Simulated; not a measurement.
# How long does r²SCAN take for Zn3SnO3?

The system is a crystal of composition Zn3SnO3. A run at the r²SCAN level (7 atoms, 12×12×4 k mesh) finished in 1.7 min, on 1 thread of an Intel Xeon at 2.5 GHz (Skylake/Cascade Lake). Every run below took under five minutes.

Cell: 7 atoms, space group P3m1, edges of 3.340, 3.340 and 10.826 Å, angles of 90°, 90° and 120°, 14.94 Å³ per atom. Single points with forces and stress, run with an electronic-structure code. Settings: no spin polarisation. Hardware for each run: 1 thread of an Intel Xeon at 2.5 GHz (Skylake/Cascade Lake).

| Method | Basis | k mesh | Gap (eV) | Pressure (GPa) | Largest force (eV/Å) | Wall time |
| --- | --- | --- | --- | --- | --- | --- |
| PBE | PAW, 420 eV | 6×6×2 | none | −0.1 | 0.029 | 11 s |
| r²SCAN | PAW, 500 eV | 12×12×4 | none | −4.5 | 0.213 | 1.7 min |

No cost ratio is given, since the runs differ in settings.

The r²SCAN run was launched with `dft run input.yaml --threads 1 --pin off --max-ram 2560MiB --backend cpu --events-out ev --progress --plain --runs-dir out`.

Each time is the wall time of a single run on a shared host, where other jobs can slow it. The program was a development build of December 2026, and later builds may differ in speed. The results hold for the settings shown, and need not be converged.
